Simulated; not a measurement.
# How long does r²SCAN take for C4H7FOS?

C4H7FOS (SMILES FC1CCOC1S) has 14 atoms, and is taken here as neutral and with spin multiplicity 1. A run at the r²SCAN-D4/def2-SVP level (137 basis functions) finished in 4.2 s, on 2 threads of an Arm Neoverse V1. Every run below took under ten seconds.

Neighbour distances include: C–S 1.87 Å, C–F 1.38 Å, C–O 1.38 to 1.42 Å, C–C 1.53 to 1.54 Å. Single points, run with an electronic-structure code. Each one ran with 2 threads of an Arm Neoverse V1.
- r²SCAN-D4 (def2-SVP, 137 functions; no search from other starts): 4.2 s; energy −729.30046 hartree, HOMO–LUMO gap 5.80 eV
- HF (STO-3G, 46 functions): 0.30 s; energy −718.76580 hartree

No ratio is drawn from the two times, since the runs differ in settings.

The r²SCAN-D4/def2-SVP run was launched with `dft run input.yaml --threads 2 --pin off --max-ram 5220MiB --events-out events.jsonl --progress --plain --runs-dir runs`.

Times are wall-clock times, each measured once on a shared host, where other jobs can slow it. The program was a development build of December 2026, and later builds may differ in speed. Unless noted, its times include a search for a lower state from other starts. Results belong to these settings; their convergence is not shown here.
